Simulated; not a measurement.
CoAl: results and run times by method

The system is a crystal of composition CoAl. A relaxation of cell and atoms at the r²SCAN level (4 atoms, 6×6×4 k mesh) took 25 s, on 1 thread of an Arm Neoverse V2. Every run below took under a minute.

Starting cell: 4 atoms, space group P6_3/mmc, edges of 3.266, 3.266 and 4.665 Å, angles of 90°, 90° and 120°, 10.77 Å³ per atom. Relaxations of cell and atoms, run with an electronic-structure code. Settings: a 6×6×4 k mesh; no spin polarisation.

Method  Basis        Relaxed volume (Å³/atom)  Gap (eV)  Wall time  Hardware
PBE     PAW, 420 eV  13.90                     none      18 s       1 thread, Intel Xeon Platinum 8259CL (Cascade Lake)
r²SCAN  PAW, 500 eV  13.55                     none      25 s       1 thread, Arm Neoverse V2

No ratio is drawn from the two times, since the runs differ in hardware and settings.

The r²SCAN run was launched with:
    dft run input.yaml --threads 1 --pin off --max-ram 3072MiB --backend cpu --events-out ev --progress --plain --runs-dir out

Each time is the wall time of a single run on a shared host, where other jobs can slow it. The program was a development build of December 2026, and later builds may differ in speed. Results belong to these settings; their convergence is not shown here.
